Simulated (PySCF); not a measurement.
# C6H10O2S at 2 levels of theory: results, times and hardware

C6H10O2S (SMILES C=C(C)C1CS(=O)(=O)C1) has 19 atoms, and is taken here as neutral and with spin multiplicity 1. A run at the B3LYP/def2-SVP level (180 basis functions) finished in 10 s in PySCF, on 1 thread of an AMD EPYC 9R45 (Zen 5).

Neighbour distances: S–O 1.43 Å, C–S 1.83 Å, C–C 1.32 to 1.54 Å, C–H 1.08 to 1.10 Å. Single point, computed with PySCF 2.14.0 (with in-house routines). Settings: def2-SVP (180 functions); density fitting; continuum solvent, cyclohexane. B3LYP took 10 s on 1 thread of an AMD EPYC 9R45 (Zen 5). Result: energy −782.78715 hartree, HOMO–LUMO gap 7.35 eV, dipole 5.43 D.

The geometry is the same as above. NMR calculation, run with PySCF 2.14.0 (with in-house routines). Settings: pcSseg-1 (210 functions); density fitting; continuum solvent, cyclohexane. KT2 took 21 s on 1 thread of an AMD EPYC 9R45 (Zen 5). Result: mean C shielding 108.8 ppm, mean H shielding 28.15 ppm, HOMO–LUMO gap 5.59 eV.

Each time is the wall time of a single run on a shared host, where other jobs can slow it. Results belong to these settings; their convergence is not shown here.
